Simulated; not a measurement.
Timings for C5H6S: r²SCAN, CCSD(T) and more

C5H6S (SMILES C=CC(=S)C=C) has 12 atoms, and is taken here as neutral and with spin multiplicity 1. A run at the CCSD(T)/def2-SVP level (118 basis functions) needed 11 s, on 4 threads of an Arm Neoverse V1. Every run below took under a minute.

Neighbour distances: C–S 1.65 Å, C–C 1.34 to 1.47 Å, C–H 1.09 Å. Single points, run with an electronic-structure code. Hardware for each run: 4 threads of an Arm Neoverse V1.

Method   Basis                       Energy (hartree)  Correlation energy (hartree)  Wall time  Notes
MP2      def2-TZVPP (281 functions)  −591.35028        −0.96952                      8.1 s      10 frozen orbitals
CCSD(T)  def2-SVP (118 functions)    −590.91072        −0.87999                      11 s       10 frozen orbitals

No cost ratio is given, since the runs differ in settings.

Another geometry was used too. Neighbour distances: C–S 1.65 Å, C–C 1.33 to 1.45 Å, C–H 1.08 Å. Single point, computed with an electronic-structure code. Settings: def2-SVP (118 functions); no search from other starts. r²SCAN-D4 took 1.5 s on 4 threads of an Arm Neoverse V1. Result: energy −591.85591 hartree.

The CCSD(T)/def2-SVP run was launched with:
    dft run input.yaml --threads 4 --pin off --max-ram 8700MiB --events-out events.jsonl --progress --plain --runs-dir runs

Times are wall-clock times, each measured once on a shared host, where other jobs can slow it. The times of the program are those of a development build of December 2026. Unless noted, its times include a search for a lower state from other starts. The results hold for the settings shown, and need not be converged.
